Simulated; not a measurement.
# What PBE and B2PLYP cost for C7H7

C7H7 (SMILES [CH]1C=CC=CC=C1) has 14 atoms, and is taken here as neutral and with spin multiplicity 2. A run at the B2PLYP/def2-TZVPP level needed 27 s, on 4 threads of an Intel Xeon Platinum 8488C (Sapphire Rapids). Every run below took under a minute.

Neighbour distances: C–C 1.35 to 1.44 Å, C–H 1.08 to 1.09 Å. Single points, computed with an electronic-structure code. Settings: def2-TZVPP; unrestricted. Each run used 4 threads of an Intel Xeon Platinum 8488C (Sapphire Rapids).

| Method | Energy (hartree) | Wall time | Notes |
| --- | --- | --- | --- |
| LDA | −268.46373 | 5.5 s |  |
| PBE-D4 | −270.63692 | 8.8 s |  |
| r²SCAN-D4 | −270.82666 | 14 s |  |
| B3LYP-D4 | −271.01596 | 14 s |  |
| PBE0-D4 | −270.66325 | 14 s |  |
| ωB97M-V | −270.85978 | 49 s |  |
| B2PLYP | −270.73510 | 27 s | 7 frozen orbitals |

No ratio to PBE-D4 is drawn for the higher levels, because of searches for a lower state.

The B2PLYP run was launched with `dft run input.yaml --threads 4 --pin off --max-ram 10240MiB --backend cpu --events-out ev --progress --plain --runs-dir out`.

Times are wall-clock times, each measured once on a shared host, where other jobs can slow it. The times of the program are those of a development build of December 2026. Unless noted, its times include a search for a lower state from other starts. The results hold for the settings shown, and need not be converged.
